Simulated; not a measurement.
# What HF and r²SCAN cost for C3H7FO3S

C3H7FO3S (SMILES CS(=O)(=O)C(F)CO) has 15 atoms, and is taken here as neutral and with spin multiplicity 1. A run at the r²SCAN-D4/def2-SVP level (151 basis functions) took 2.6 s, on 4 threads of an Arm Neoverse V1.

Neighbour distances include: S–O 1.43 to 1.44 Å, C–S 1.81 to 1.85 Å, C–F 1.36 Å, C–O 1.39 Å. Single points, run with an electronic-structure code. Each run used 4 threads of an Arm Neoverse V1.

| Method | Basis | Energy (hartree) | Wall time | Notes |
| --- | --- | --- | --- | --- |
| r²SCAN-D4 | def2-SVP (151 functions) | −841.44851 | 2.6 s | no search from other starts |
| HF | STO-3G (51 functions) | −828.61965 | 0.24 s |  |

No ratio is drawn from the two times, since the runs differ in settings.

The r²SCAN-D4/def2-SVP run was launched with `dft run input.yaml --threads 4 --pin off --max-ram 7830MiB --events-out events.jsonl --progress --plain --runs-dir runs`.

Times are wall-clock times, each measured once on a host shared with other jobs, which makes it rough. The times of the program are those of a development build of December 2026. Unless noted, its times include a search for a lower state from other starts. Results belong to these settings; their convergence is not shown here.
